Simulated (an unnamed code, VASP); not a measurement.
# PtAu3: results and run times by method

The system is a crystal of composition PtAu3. A run at the HSE06 level (4 atoms, 3×3×3 k mesh) needed 6.3 min in VASP, with 1 MPI rank on an Intel Xeon Platinum 8375C (Ice Lake).

Starting cell: 4 atoms, space group Pm-3m, edges of 4.072 Å, angles of 90°, 16.88 Å³ per atom. Relaxation of cell and atoms, computed with the unnamed code. Further output: fields on a grid. Settings: plane waves to 500 eV with PAW; a 10×10×10 k mesh; no spin polarisation; r²SCAN. Result: relaxed volume 16.90 Å³/atom, no gap.

Another cell: 4 atoms, space group Pm-3m, edges of 4.048 Å, angles of 90°, 16.58 Å³ per atom. Single point, run with VASP 6.6.1. Settings: plane waves to 400 eV with PAW (Au, Pt); a 3×3×3 k mesh; no spin polarisation. HSE06 took 6.3 min with 1 MPI rank on an Intel Xeon Platinum 8375C (Ice Lake). Result: no gap, pressure 4.5 GPa.

The time of HSE06 includes a first step with PBE, which took 5.8 s.

Each step of the HSE06 run was launched with `mpirun -np 1 vasp_std > vasp.out`.

Each time is the wall time of a single run on a shared host, where other jobs can slow it. The unnamed code was a development build of December 2026. The 3×3×3 mesh is coarse, and a denser one would cost more. The results hold for the settings shown, and need not be converged.
